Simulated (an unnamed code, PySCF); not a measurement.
# The cost of calculations on C8H10O2S

C8H10O2S (SMILES CS(=O)(=O)Cc1ccccc1) has 21 atoms, and is taken here as neutral and with spin multiplicity 1. A run at the CCSD(T)/def2-TZVPP level (492 basis functions) took 2.0 min in the unnamed code, on one NVIDIA H100 GPU and 4 threads of an AMD EPYC 7R13 (Zen 3).

Neighbour distances: S–O 1.44 Å, C–S 1.77 to 1.79 Å, C–C 1.38 to 1.49 Å, C–H 1.08 to 1.09 Å. Single points, run with the unnamed code.

| Method | Basis | Energy (hartree) | Correlation energy (hartree) | HOMO–LUMO gap (eV) | Dipole (D) | Wall time | Hardware | Notes |
| --- | --- | --- | --- | --- | --- | --- | --- | --- |
| LDA | def2-TZVPP (492 functions) | −854.40617 | – | 4.66 | – | 7.5 s | 1 × NVIDIA H100 + 4 threads, AMD EPYC 7R13 (Zen 3) |  |
| BLYP-D4 | def2-TZVPP (492 functions) | −859.57682 | – | 4.70 | – | 8.1 s | 1 × NVIDIA H100 + 4 threads, AMD EPYC 7R13 (Zen 3) |  |
| B97M-V | def2-TZVPP (492 functions) | −859.57672 | – | 5.15 | – | 9.5 s | 1 × NVIDIA H100 + 4 threads, AMD EPYC 7R13 (Zen 3) |  |
| r²SCAN-D4 | def2-TZVPP (492 functions) | −859.43166 | – | 5.07 | 4.42 | 8.0 s | 1 × NVIDIA H100 + 4 threads, AMD EPYC 7R13 (Zen 3) | also forces |
| HF | cc-pVDZ (208 functions) | −855.96730 | – | – | 5.19 | 19 s | 4 threads, AMD EPYC 7R13 (Zen 3) | also forces |
| HSE06-D4 | def2-TZVPP (492 functions) | −859.01573 | – | 5.87 | – | 9.1 s | 1 × NVIDIA H100 + 4 threads, AMD EPYC 7R13 (Zen 3) |  |
| LC-ωPBE | def2-TZVPP (492 functions) | −859.27226 | – | 11.19 | – | 11 s | 1 × NVIDIA H100 + 4 threads, AMD EPYC 7R13 (Zen 3) |  |
| PBE0-D4 | def2-TZVPP (492 functions) | −859.04889 | – | 6.63 | – | 11 s | 1 × NVIDIA H100 + 4 threads, AMD EPYC 7R13 (Zen 3) |  |
| PBE-QIDH | def2-TZVPP (492 functions) | −858.87409 | – | – | – | 12 s | 1 × NVIDIA H100 + 4 threads, AMD EPYC 7R13 (Zen 3) | 15 frozen orbitals |
| MP2 | def2-QZVPP (940 functions) | −858.31508 | −2.08971 | – | – | 14 s | 1 × NVIDIA H100 + 4 threads, AMD EPYC 7R13 (Zen 3) | 15 frozen orbitals |
| RPA@PBE | def2-TZVPP (492 functions) | −859.13988 | −3.06922 | – | – | 7.5 s | 1 × NVIDIA H100 + 4 threads, AMD EPYC 7R13 (Zen 3) | 15 frozen orbitals |
| CCSD(T) | def2-TZVPP (492 functions) | −858.27798 | −2.08632 | – | – | 2.0 min | 1 × NVIDIA H100 + 4 threads, AMD EPYC 7R13 (Zen 3) | 15 frozen orbitals |

No ratio to LDA/def2-TZVPP is drawn for the higher levels, because of different settings or a GPU on a shared host.

Another geometry was used too. Neighbour distances: S–O 1.46 Å, C–S 1.78 to 1.81 Å, C–C 1.39 to 1.49 Å, C–H 1.09 to 1.10 Å. NMR calculations, run with PySCF 2.14.0 (with in-house routines). Settings: density fitting. Each one ran with 2 threads of an Intel Xeon 6975P-C (Granite Rapids).

| Method | Basis | Mean C shielding (ppm) | Mean H shielding (ppm) | HOMO–LUMO gap (eV) | Notes |
| --- | --- | --- | --- | --- | --- |
| KT2 | pcSseg-2 (543 functions) | 72.2 | 26.01 | 4.65 |  |
| PBE0 | pcSseg-1 (244 functions) | 69.6 | 26.06 | 6.57 | also field gradients |

The CCSD(T)/def2-TZVPP run was launched with `dft run in.yaml --threads 4 --pin off --events-out ev --progress --plain --max-ram 66560MiB --backend cuda --devices 0, --max-vram 37GiB`.

Each time is the wall time of a single run on a shared host, where other jobs can slow it. Other jobs may have used the GPU too. The times of the unnamed code are those of a development build of December 2026. Unless noted, its times include a search for a lower state from other starts. The results hold for the settings shown, and need not be converged.
